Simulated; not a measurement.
# Si46C48N: results and run times by method

The system is a supercell of composition Si46C48N. A run at the HSE06 level (95 atoms, 1×1×1 shifted k mesh) took 46 s, on one NVIDIA GB300 GPU and 8 threads of an Arm Neoverse V2.

Cell: 95 atoms, edges of 9.234, 10.663 and 10.076 Å, angles of 90°, 10.44 Å³ per atom. Single point with forces, populations and analysis of states, run with an electronic-structure code. Settings: plane waves to 420 eV with PAW; a 1×1×1 shifted k mesh; spin-polarised; symmetry off. HSE06 took 46 s on one NVIDIA GB300 GPU and 8 threads of an Arm Neoverse V2. Result: gap 1.80 eV, largest force 0.372 eV/Å, net moment 3.00 μB.

Starting cell: 95 atoms, edges of 9.234, 10.663 and 10.076 Å, angles of 90°, 10.44 Å³ per atom. Its atoms' positions may differ from those above. Relaxation of the atoms, run with an electronic-structure code. Further output: populations. Settings: plane waves to 420 eV with PAW; a 1×1×1 shifted k mesh; spin-polarised; symmetry off. PBEsol took 14 s on one NVIDIA GB300 GPU and 8 threads of an Arm Neoverse V2. Result: gap 0.59 eV, net moment 1.00 μB.

The HSE06 run was launched with `dft run in.yaml --threads 8 --pin off --max-ram 118750MiB --runs-dir r --events-out ev --progress --plain --backend cuda --devices 0,`.

Times are wall-clock times, each measured once on a host shared with other jobs, which makes it rough. Other jobs may have used the GPU too. The program was a development build of December 2026, and later builds may differ in speed. With spin, its times can include a search for a lower state. Gaps lie between the cell's highest filled and lowest empty level on the k mesh. Some runs may not have reached the lowest state. The results hold for the settings shown, and need not be converged.
